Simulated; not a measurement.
# How long does PBE0 take for GeSiNH5F2?

GeSiNH5F2 (SMILES F[SiH](F)[NH][GeH3]) has 10 atoms, and is taken here as neutral and with spin multiplicity 3, which need not be its ground state. A run at the PBE0/def2-TZVPD level (259 basis functions) needed 26 s, on 2 threads of an Intel Xeon Platinum 8259CL (Cascade Lake). Every run below took under a minute.

Neighbour distances include: Ge–N 1.86 Å, Si–F 1.62 Å, Si–N 1.70 Å, Ge–H 1.54 Å. Single point, run with an electronic-structure code. Settings: def2-TZVPD (259 functions); unrestricted. PBE0 took 26 s on 2 threads of an Intel Xeon Platinum 8259CL (Cascade Lake). Result: energy −2623.38126 hartree.

Another geometry was used too. Neighbour distances include: Ge–N 1.82 Å, Si–F 1.59 to 1.60 Å, Si–N 1.71 Å, Ge–H 1.49 to 1.50 Å. Single point, run with an electronic-structure code. Settings: def2-SVP (117 functions); unrestricted; no search from other starts. r²SCAN-D4 took 4.8 s on 2 threads of an Intel Xeon Platinum 8259CL (Cascade Lake). Result: energy −2623.16894 hartree.

The PBE0/def2-TZVPD run was launched with `dft run input.yaml --threads 2 --pin off --max-ram 4350MiB --events-out events.jsonl --progress --plain --runs-dir runs`.

Each time is the wall time of a single run on a shared host, where other jobs can slow it. The program was a development build of December 2026, and later builds may differ in speed. Unless noted, its times include a search for a lower state from other starts. Results belong to these settings; their convergence is not shown here.
